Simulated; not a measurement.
What PBE and PBE0 cost for C16H10S2Se4

C16H10S2Se4 has 32 atoms, and is taken here with a charge of −1 and with spin multiplicity 2. A run at the PBE0-D4/def2-TZVP level (822 basis functions) needed 24 s, on one NVIDIA H100 GPU and 2 threads of an AMD EPYC 7R13 (Zen 3). Every run below took under a minute.

Neighbour distances include: C–Se 1.89 to 1.91 Å, C–S 1.76 Å, C–C 1.39 to 1.44 Å, S–H 1.36 Å. Single points, run with an electronic-structure code. Settings: def2-TZVP (822 functions); unrestricted; no search from other starts; density fitting. Hardware for each run: one NVIDIA H100 GPU and 2 threads of an AMD EPYC 7R13 (Zen 3).

Method   Energy (hartree)  Wall time  Notes
PBE-D4   −11016.09751      10 s       started from an earlier run
PBE0-D4  −11016.47989      24 s

No cost ratio is given, since the runs differ in settings. The highest filled level lies above zero in at least one run, where the extra charge is then held only by the finite basis.

The PBE0-D4 run was launched with:
    dft run in.yaml --threads 2 --pin off --events-out ev --progress --plain --max-ram 32768MiB --backend cuda --devices 0, --max-vram 18GiB

Times are wall-clock times, each measured once on a host shared with other jobs, which makes it rough. Other jobs may have used the GPU too. The times of the program are those of a development build of December 2026. Results belong to these settings; their convergence is not shown here.
